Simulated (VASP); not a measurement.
# How long does HSE06 take for Al13Si3C3N13?

The system is a periodic cell of composition Al13Si3C3N13. A run at the HSE06 level (96 atoms, 1×1×1 k mesh) needed 8.9 min in VASP, on one NVIDIA H100 GPU and 1 MPI rank on an Intel Xeon Platinum 8481C (Sapphire Rapids).

Cell: 96 atoms, space group P1, edges of 9.319, 10.796 and 10.007 Å, angles of 90°, 10.49 Å³ per atom. Single points with forces and stress, computed with VASP 6.6.1. Settings: plane waves to 520 eV with PAW (Al, C, N, Si); no spin polarisation.

| Method | k mesh | Gap (eV) | Pressure (GPa) | Largest force (eV/Å) | Wall time | Hardware | Notes |
| --- | --- | --- | --- | --- | --- | --- | --- |
| PBEsol | 1×1×1 shifted | 3.57 | 0.1 | 0.041 | 40 min | 1 MPI rank, AMD EPYC 7R43 (Zen 3) | symmetry off |
| HSE06 | 1×1×1 | 4.48 | −2.1 | 0.224 | 8.9 min | 1 × NVIDIA H100 + 1 MPI rank, Intel Xeon Platinum 8481C (Sapphire Rapids) | PRECFOCK = Fast |

No cost ratio is given, since the runs differ in hardware and settings. The time of HSE06 includes a first step with PBE, which took 90 s.

Each step of the HSE06 run was launched with `mpirun -np 1 vasp_gam > vasp.out`.

Times are wall-clock times, each measured once on a shared host, where other jobs can slow it. Other jobs may have used the GPU too. Gaps are read on the k mesh, which can miss the band edges. Results belong to these settings; their convergence is not shown here.
